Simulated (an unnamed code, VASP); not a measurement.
The cost of calculations on Cd2SeO

The system is a crystal of composition Cd2SeO. A run at the HSE06 level (4 atoms, 8×8×1 k mesh) took 60 min in VASP, with 1 MPI rank on an Intel Xeon.

Cell: 4 atoms, space group P4/mmm, edges of 3.768, 3.768 and 5.162 Å, angles of 90°, 18.32 Å³ per atom. Single points with forces, stress and fields on a grid, run with VASP 6.6.1. Settings: plane waves to 520 eV with PAW (Cd, O, Se); no spin polarisation.

Method  k mesh  Gap (eV)  Pressure (GPa)  Wall time  Hardware
PBE     8×8×6   none      3.5             94 s       1 MPI rank, Intel Xeon 6975P-C (Granite Rapids)
r²SCAN  6×6×4   0.08      0.7             2.9 min    1 MPI rank, Intel Xeon 6975P-C (Granite Rapids)
HSE06   8×8×1   0.53      −3.5            60 min     1 MPI rank, Intel Xeon

No ratio to PBE is drawn for r²SCAN or HSE06, since the runs differ in hardware or settings. The times of r²SCAN and HSE06 include a first step with PBE, which took 36 s and 17 s.

The cell is the same as above. Single points with bands on a path, run with the unnamed code. Settings: no spin polarisation.

Method  Basis        k mesh  Gap (eV)  Pressure (GPa)  Notes
PBE     PAW, 420 eV  8×8×6   none      2.9             also forces and stress
r²SCAN  PAW, 500 eV  8×8×6   0.10      0.0             also forces and stress
HSE06   PAW, 420 eV  4×4×4   0.52      –               also Wannier functions

No ratio to PBE is drawn for r²SCAN or HSE06, since the runs differ in hardware or settings.

Starting cell: 4 atoms, space group P4/mmm, edges of 3.805, 3.805 and 5.235 Å, angles of 90°, 18.95 Å³ per atom. Relaxation of cell and atoms, computed with VASP 6.6.1. Settings: plane waves to 660 eV with PAW (Cd, O, Se); a 6×6×4 k mesh; no spin polarisation. r²SCAN took 10 min with 1 MPI rank on an Intel Xeon. Result: relaxed volume 18.45 Å³/atom, gap 0.07 eV.

The time of r²SCAN includes a first relaxation with PBE, which took 2.0 min.

Each step of the HSE06 (VASP) run was launched with:
    mpirun -np 1 vasp_std > vasp.out

Times are wall-clock times, each measured once on a host shared with other jobs, which makes it rough. The unnamed code was a development build of December 2026. Gaps are read on the k mesh, which can miss the band edges. The 8×8×1 mesh is coarse, and a denser one would cost more. Results belong to these settings; their convergence is not shown here.
